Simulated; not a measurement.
# What r²SCAN and PBE0 cost for C4H5NSe

C4H5NSe (SMILES Cc1c[se]cn1) has 11 atoms, and is taken here as neutral and with spin multiplicity 3, which need not be its ground state. A run at the PBE0/def2-SVPD level (181 basis functions) finished in 17 s, on 2 threads of an Intel Xeon at 2.7 GHz. Every run below took under a minute.

Neighbour distances: C–Se 1.87 to 1.89 Å, C–N 1.29 to 1.38 Å, C–C 1.37 to 1.50 Å, C–H 1.09 to 1.10 Å. Single point, computed with an electronic-structure code. Settings: def2-SVPD (181 functions); unrestricted. PBE0 took 17 s on 2 threads of an Intel Xeon at 2.7 GHz. Result: energy −2610.63387 hartree.

Another geometry was used too. Neighbour distances: C–Se 1.85 to 1.88 Å, C–N 1.28 to 1.36 Å, C–C 1.37 to 1.49 Å, C–H 1.08 to 1.09 Å. Single point, run with an electronic-structure code. Settings: def2-SVP (127 functions); unrestricted; no search from other starts. r²SCAN-D4 took 5.7 s on 2 threads of an Intel Xeon at 2.7 GHz. Result: energy −2611.02863 hartree.

The PBE0/def2-SVPD run was launched with `dft run input.yaml --threads 2 --pin off --max-ram 4350MiB --events-out events.jsonl --progress --plain --runs-dir runs`.

Each time is the wall time of a single run on a host shared with other jobs, which makes it rough. The program was a development build of December 2026, and later builds may differ in speed. Unless noted, its times include a search for a lower state from other starts. The results hold for the settings shown, and need not be converged.
